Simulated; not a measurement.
# CAlBCl2 at 3 levels of theory: results, times and hardware

CAlBCl2 (SMILES Cl[B-]1=[C+][Al]1[Cl]) has 5 atoms, and is taken here as neutral and with spin multiplicity 1. A run at the MP2/def2-TZVPP level (188 basis functions) took 14 s, on 1 thread of an Intel Xeon at 2.5 GHz (Skylake/Cascade Lake).

Neighbour distances include: Al–Cl 2.08 Å, B–Cl 1.72 Å, Al–C 1.78 Å, Al–B 2.46 Å. Single points, run with an electronic-structure code. Each one ran with 1 thread of an Intel Xeon at 2.5 GHz (Skylake/Cascade Lake).
- PBE0 (def2-TZVPD, 209 functions; also forces): 18 s; energy −1225.36338 hartree, HOMO–LUMO gap 4.70 eV, dipole 2.49 D
- MP2 (def2-TZVPP, 188 functions; 17 frozen orbitals): 14 s; energy −1224.22468 hartree, correlation energy −0.68522 hartree
- CCSD(T) (def2-SVP, 82 functions; 17 frozen orbitals): 8.7 s; energy −1223.64690 hartree, correlation energy −0.57777 hartree

No ratio to PBE0/def2-TZVPD is drawn for MP2/def2-TZVPP or CCSD(T)/def2-SVP, since the runs differ in settings.

The MP2/def2-TZVPP run was launched with `dft run input.yaml --threads 1 --pin off --max-ram 2610MiB --events-out events.jsonl --progress --plain --runs-dir runs`.

Each time is the wall time of a single run on a host shared with other jobs, which makes it rough. The times of the program are those of a development build of December 2026. Unless noted, its times include a search for a lower state from other starts. The results hold for the settings shown, and need not be converged.
